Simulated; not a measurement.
How long does r²SCAN take for CH6GaSi2?

CH6GaSi2 has 10 atoms, and is taken here with a charge of +1 and with spin multiplicity 1. A run at the r²SCAN-D4/def2-SVP level (112 basis functions) needed 6.0 s, on 2 threads of an AMD EPYC (Zen 3). Every run below took under ten seconds.

Neighbour distances include: Ga–Si 2.57 Å, Ga–C 2.09 Å, Si–C 1.93 Å, Si–H 1.46 to 1.52 Å. Single points, run with an electronic-structure code. Hardware for each run: 2 threads of an AMD EPYC (Zen 3).

Method     Basis                     Energy (hartree)  Wall time  Notes
r²SCAN-D4  def2-SVP (112 functions)  −2544.67143       6.0 s      no search from other starts
HF         STO-3G (47 functions)     −2512.75375       5.5 s

No ratio is drawn from the two times, since the runs differ in settings.

The r²SCAN-D4/def2-SVP run was launched with:
    dft run input.yaml --threads 2 --pin off --max-ram 4350MiB --events-out events.jsonl --progress --plain --runs-dir runs

Times are wall-clock times, each measured once on a host shared with other jobs, which makes it rough. The times of the program are those of a development build of December 2026. Unless noted, its times include a search for a lower state from other starts. Results belong to these settings; their convergence is not shown here.
